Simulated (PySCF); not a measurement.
# What RPA@PBE and G₀W₀@PBE0 cost for GaH2OCl

The system is GaH2OCl in a periodic box. A run at the G₀W₀@PBE0 level (5 atoms, 1×1×1 k mesh) took 28 s in PySCF, on 2 threads of an Intel Xeon at 2.7 GHz, building on an earlier run. Every run below took under a minute.

Cell: 5 atoms, edges of 13.000, 13.000 and 11.000 Å, angles of 90°. Single points, run with PySCF 2.14.0. Settings: Gaussian basis 6-31g* (all-electron); a 1×1×1 k mesh; no spin polarisation; integrals read from an earlier run. Each run used 2 threads of an Intel Xeon at 2.7 GHz.
- RPA@PBE (15 frozen bands; time includes a second solve with a finite-size correction): 43 s; correlation energy −4.312 eV/atom
- G₀W₀@PBE0 (15 frozen bands): 28 s; gap 11.71 eV

No ratio is drawn from the two times, because of a start from an earlier run. The 11.71 eV of G₀W₀@PBE0 is a quasiparticle gap; its starting point has 7.82 eV.

The G₀W₀@PBE0 run was launched with `OMP_NUM_THREADS=2 python -u run.py > log`.

Times are wall-clock times, each measured once on a host shared with other jobs, which makes it rough. Gaps lie between the cell's highest filled and lowest empty level on the k mesh. The results hold for the settings shown, and need not be converged.
